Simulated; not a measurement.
# RuNi3N3 at 2 levels of theory: results, times and hardware

The system is a crystal of composition RuNi3N3. A run at the r²SCAN level (7 atoms, 10×10×4 k mesh) took 28 s, on 1 thread of an Arm Neoverse V2. Every run below took under five minutes.

Cell: 7 atoms, space group P4/mmm, edges of 2.885, 2.885 and 7.835 Å, angles of 90°, 9.32 Å³ per atom. Single points with forces and stress, computed with an electronic-structure code. Settings: a 10×10×4 k mesh; no spin polarisation. Each one ran with 1 thread of an Arm Neoverse V2.
- PBE (plane waves to 420 eV with PAW; also bands on a path, DOS, Bader charges, populations and fields on a grid): 69 s; no gap, pressure 0.0 GPa, largest force 0.002 eV/Å
- r²SCAN (plane waves to 500 eV with PAW): 28 s; no gap, pressure −6.7 GPa, largest force 0.309 eV/Å

No ratio is drawn from the two times, since the runs differ in settings.

The r²SCAN run was launched with `dft run input.yaml --threads 1 --pin off --max-ram 2560MiB --backend cpu --events-out ev --progress --plain --runs-dir out`.

Each time is the wall time of a single run on a host shared with other jobs, which makes it rough. The times of the program are those of a development build of December 2026. Results belong to these settings; their convergence is not shown here.
